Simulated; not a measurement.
# How long does r²SCAN take for GaGe2H3?

GaGe2H3 has 6 atoms, and is taken here as neutral and with spin multiplicity 3, which need not be its ground state. A run at the r²SCAN-D4/def2-SVP level (111 basis functions) finished in 4.5 s, on 2 threads of an Arm Neoverse V2.

Neighbour distances: Ge–Ge 2.66 Å, Ga–Ge 2.67 to 3.00 Å, Ge–H 1.67 to 1.70 Å. Single points, run with an electronic-structure code. Settings: unrestricted. Each run used 2 threads of an Arm Neoverse V2.
- r²SCAN-D4 (def2-SVP, 111 functions; no search from other starts): 4.5 s; energy −6079.81189 hartree
- HF (STO-3G, 57 functions): 19 s; energy −6006.07944 hartree

No cost ratio is given, since the runs differ in settings. ⟨S²⟩ of the unrestricted determinant reaches 2.23, against 2.00 for a pure spin state.

The r²SCAN-D4/def2-SVP run was launched with `dft run input.yaml --threads 2 --pin off --max-ram 4350MiB --events-out events.jsonl --progress --plain --runs-dir runs`.

Times are wall-clock times, each measured once on a shared host, where other jobs can slow it. The program was a development build of December 2026, and later builds may differ in speed. Unless noted, its times include a search for a lower state from other starts. Results belong to these settings; their convergence is not shown here.
